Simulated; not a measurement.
# How long does HSE06 take for Ga4As3N?

The system is a periodic cell of composition Ga4As3N. A run at the HSE06 level (64 atoms, 1×1×1 k mesh) needed 52 s, on one NVIDIA GB300 GPU and 8 threads of an Arm Neoverse V2. Every run below took under a minute.

Cell: 64 atoms, space group P1, edges of 10.741 Å, angles of 90°, 19.36 Å³ per atom. Single point with forces, populations and analysis of states, run with an electronic-structure code. Settings: plane waves to 420 eV with PAW; a 1×1×1 k mesh; no spin polarisation. HSE06 took 52 s on one NVIDIA GB300 GPU and 8 threads of an Arm Neoverse V2. Result: gap 0.44 eV, largest force 0.107 eV/Å.

Starting cell: 64 atoms, space group P1, edges of 10.739 Å, angles of 90°, 19.35 Å³ per atom. Relaxation of the atoms and part of the cell, run with an electronic-structure code. Further output: populations. Settings: plane waves to 420 eV with PAW; a 1×1×1 shifted k mesh; no spin polarisation. PBEsol took 12 s on one NVIDIA GB300 GPU and 8 threads of an Arm Neoverse V2. Result: relaxed volume 19.36 Å³/atom, gap 0.45 eV.

Each time is the wall time of a single run on a shared host, where other jobs can slow it. Other jobs may have used the GPU too. The times of the program are those of a development build of December 2026. Gaps are read on the k mesh, which can miss the band edges. The results hold for the settings shown, and need not be converged.
